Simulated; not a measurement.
# Timings for C4H8Na: HF and r²SCAN

C4H8Na has 13 atoms, and is taken here with a charge of +1 and with spin multiplicity 1. A run at the r²SCAN-D4/def2-SVP level (111 basis functions) needed 4.5 s, on 2 threads of an Intel Xeon at 2.5 GHz (Skylake/Cascade Lake). Every run below took under ten seconds.

Neighbour distances: Na–C 2.55 to 2.73 Å, C–C 1.49 to 1.51 Å, Na–H 2.30 to 2.43 Å, C–H 1.08 to 1.10 Å. Single points, run with an electronic-structure code. Each one ran with 2 threads of an Intel Xeon at 2.5 GHz (Skylake/Cascade Lake).

| Method | Basis | Energy (hartree) | Wall time | Notes |
| --- | --- | --- | --- | --- |
| r²SCAN-D4 | def2-SVP (111 functions) | −319.01738 | 4.5 s | no search from other starts |
| HF | STO-3G (37 functions) | −314.05176 | 0.55 s |  |

No cost ratio is given, since the runs differ in settings.

The r²SCAN-D4/def2-SVP run was launched with `dft run input.yaml --threads 2 --pin off --max-ram 4350MiB --events-out events.jsonl --progress --plain --runs-dir runs`.

Times are wall-clock times, each measured once on a host shared with other jobs, which makes it rough. The times of the program are those of a development build of December 2026. Unless noted, its times include a search for a lower state from other starts. The results hold for the settings shown, and need not be converged.
